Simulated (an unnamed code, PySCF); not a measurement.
# The cost of calculations on C3H6SSi

C3H6SSi (SMILES C=C1C[SiH2]S1) has 11 atoms, and is taken here as neutral and with spin multiplicity 1. A run at the CCSD(T)/def2-TZVPP level (261 basis functions) needed 2.7 min in the unnamed code, on 4 threads of an Arm Neoverse V1.

Neighbour distances include: Si–S 2.15 Å, C–S 1.79 Å, Si–C 1.88 Å, C–C 1.33 to 1.52 Å. Single points, computed with the unnamed code. Hardware for each run: 4 threads of an Arm Neoverse V1.

| Method | Basis | Energy (hartree) | Correlation energy (hartree) | HOMO–LUMO gap (eV) | Dipole (D) | Wall time | Notes |
| --- | --- | --- | --- | --- | --- | --- | --- |
| PBE-D4 | def2-TZVPP (261 functions) | −805.19913 | – | 4.27 | 1.64 | 3.2 s | also forces |
| r²SCAN-D4 | def2-TZVPP (261 functions) | −805.54642 | – | 4.80 | 1.75 | 7.0 s | also forces |
| B3LYP-D4 | def2-TZVPP (261 functions) | −805.72762 | – | 5.76 | 1.72 | 7.5 s | also forces |
| PBE0-D4 | def2-TZVPP (261 functions) | −805.27410 | – | 6.19 | – | 4.9 s |  |
| ωB97X-V | def2-TZVPP (261 functions) | −805.52984 | – | 10.42 | – | 12 s |  |
| B2PLYP | def2-TZVPP (261 functions) | −805.31045 | – | – | – | 8.5 s | 13 frozen orbitals |
| MP2 | def2-QZVPP (491 functions) | −804.47796 | −0.83810 | – | – | 32 s | 13 frozen orbitals |
| CCSD(T) | def2-TZVPP (261 functions) | −804.48648 | −0.87172 | – | – | 2.7 min | 13 frozen orbitals |

At the same numerical settings on the same kind of machine, r²SCAN-D4/def2-TZVPP took about 2.2 times as long as PBE-D4/def2-TZVPP, and B3LYP-D4/def2-TZVPP about 2.3 times. No ratio to PBE-D4/def2-TZVPP is drawn for the other higher levels, since the runs differ in settings.

Another geometry was used too. Neighbour distances include: Si–S 2.16 Å, C–S 1.80 Å, Si–C 1.89 Å, C–C 1.33 to 1.52 Å. NMR calculations, computed with PySCF 2.14.0 (with in-house routines). Settings: pcSseg-2 (278 functions); density fitting. Each run used 1 thread of an Arm Neoverse N1.

| Method | Mean C shielding (ppm) | Mean H shielding (ppm) | HOMO–LUMO gap (eV) |
| --- | --- | --- | --- |
| PBE | 77.8 | 26.67 | 4.13 |
| PBE0 | 81.8 | 26.81 | 6.00 |

The CCSD(T)/def2-TZVPP run was launched with `dft run in.yaml --threads 4 --pin off --events-out ev --progress --plain --max-ram 10444MiB`.

Each time is the wall time of a single run on a shared host, where other jobs can slow it. The times of the unnamed code are those of a development build of December 2026. Unless noted, its times include a search for a lower state from other starts. The results hold for the settings shown, and need not be converged.
